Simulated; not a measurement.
# What PBE and RPA@PBE cost for ZrF2

ZrF2 has 3 atoms, and is taken here with a charge of +1 and with spin multiplicity 4, which need not be its ground state. A run at the RPA@PBE/def2-SVP level (59 basis functions) finished in 39 s, on 1 thread of an AMD EPYC 7R13 (Zen 3).

Neighbour distances: Zr–F 1.91 Å. Single points, computed with an electronic-structure code. Settings: def2-SVP (59 functions); unrestricted; core potential. Each run used 1 thread of an AMD EPYC 7R13 (Zen 3).

| Method | Energy (hartree) | Correlation energy (hartree) | Wall time | Notes |
| --- | --- | --- | --- | --- |
| PBE | −246.00443 | – | 24 s |  |
| r²SCAN | −246.11487 | – | 74 s | also forces |
| HF | −244.89740 | – | 8.0 s |  |
| B3LYP | −246.17900 | – | 17 s |  |
| r²SCANh | −246.08238 | – | 46 s |  |
| ωB97M-V | −246.01112 | – | 39 s | also forces |
| B2PLYP | −245.85226 | – | 22 s | 6 frozen orbitals |
| RPA@PBE | −245.51775 | −0.71438 | 39 s | 6 frozen orbitals |

No ratio to PBE is drawn for the higher levels, because of different settings or searches for a lower state.

The RPA@PBE run was launched with `dft run in.yaml --threads 1 --pin off --events-out ev --progress --plain --max-ram 4096MiB --backend cpu`.

Each time is the wall time of a single run on a shared host, where other jobs can slow it. The program was a development build of December 2026, and later builds may differ in speed. Unless noted, its times include a search for a lower state from other starts. The results hold for the settings shown, and need not be converged.
